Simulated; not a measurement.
# GaGeHOF at 2 levels of theory: results, times and hardware

GaGeHOF (SMILES [F][Ga][O][GeH]) has 5 atoms, and is taken here as neutral and with spin multiplicity 2. A run at the r²SCAN-D4/def2-SVP level (97 basis functions) finished in 2.3 s, on 2 threads of an Intel Xeon 6975P-C (Granite Rapids). Every run below took under ten seconds.

Neighbour distances: Ga–F 1.83 Å, Ge–O 1.67 Å, Ga–O 1.98 Å, Ge–H 1.77 Å. Single points, run with an electronic-structure code. Settings: unrestricted. Hardware for each run: 2 threads of an Intel Xeon 6975P-C (Granite Rapids).
- r²SCAN-D4 (def2-SVP, 97 functions; no search from other starts): 2.3 s; energy −4176.80358 hartree
- HF (STO-3G, 47 functions): 6.9 s; energy −4125.12824 hartree

No ratio is drawn from the two times, since the runs differ in settings.

The r²SCAN-D4/def2-SVP run was launched with `dft run input.yaml --threads 2 --pin off --max-ram 4350MiB --events-out events.jsonl --progress --plain --runs-dir runs`.

Each time is the wall time of a single run on a host shared with other jobs, which makes it rough. The times of the program are those of a development build of December 2026. Unless noted, its times include a search for a lower state from other starts. The results hold for the settings shown, and need not be converged.
